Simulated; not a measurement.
What r²SCAN and PBE0 cost for CH3BrSiZn

CH3BrSiZn (SMILES C=[SiH][Zn][Br]) has 7 atoms, and is taken here as neutral and with spin multiplicity 3, which need not be its ground state. A run at the PBE0/def2-TZVPD level (215 basis functions) needed 16 s, on 2 threads of an Arm Neoverse V2.

Neighbour distances include: Zn–Br 2.25 Å, Zn–Si 2.33 Å, Si–C 1.72 Å, Si–H 1.49 Å. Single point, run with an electronic-structure code. Settings: def2-TZVPD (215 functions); unrestricted. PBE0 took 16 s on 2 threads of an Arm Neoverse V2. Result: energy −4682.20239 hartree.

Another geometry was used too. Neighbour distances include: Zn–Br 2.24 Å, Zn–Si 2.31 Å, Si–C 1.73 Å, Si–H 1.49 Å. Single point, computed with an electronic-structure code. Settings: def2-SVP (110 functions); unrestricted; no search from other starts. r²SCAN-D4 took 5.4 s on 2 threads of an Arm Neoverse V2. Result: energy −4682.13483 hartree.

The PBE0/def2-TZVPD run was launched with:
    dft run input.yaml --threads 2 --pin off --max-ram 4350MiB --events-out events.jsonl --progress --plain --runs-dir runs

Each time is the wall time of a single run on a shared host, where other jobs can slow it. The program was a development build of December 2026, and later builds may differ in speed. Unless noted, its times include a search for a lower state from other starts. Results belong to these settings; their convergence is not shown here.
